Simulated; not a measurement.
# What PBEsol and HSE06 cost for Li32NF31

The system is a supercell of composition Li32NF31. A run at the HSE06 level (64 atoms, 1×1×1 shifted k mesh) finished in 4.3 min, on 7 threads of an Arm Neoverse V2. Every run below took under five minutes.

Cell: 64 atoms, edges of 8.015 Å, angles of 90°, 8.05 Å³ per atom. Single point with forces, populations and analysis of states, run with an electronic-structure code. Settings: plane waves to 420 eV with PAW; a 1×1×1 shifted k mesh; spin-polarised; symmetry off. HSE06 took 4.3 min on 7 threads of an Arm Neoverse V2. Result: gap 3.33 eV, largest force 0.046 eV/Å, net moment 2.00 μB.

Starting cell: 64 atoms, edges of 8.015 Å, angles of 90°, 8.05 Å³ per atom. Its atoms' positions may differ from those above. Relaxation of the atoms, computed with an electronic-structure code. Further output: populations. Settings: plane waves to 420 eV with PAW; a 1×1×1 shifted k mesh; no spin polarisation; symmetry off. PBEsol took 22 s on 7 threads of an Arm Neoverse V2. Result: no gap.

The HSE06 run was launched with `dft run in.yaml --threads 7 --pin off --max-ram 13300MiB --runs-dir r --events-out ev --progress --plain`.

Each time is the wall time of a single run on a shared host, where other jobs can slow it. The program was a development build of December 2026, and later builds may differ in speed. With spin, its times can include a search for a lower state. Gaps lie between the cell's highest filled and lowest empty level on the k mesh. The 1×1×1 mesh is coarse, and a denser one would cost more. Results belong to these settings; their convergence is not shown here.
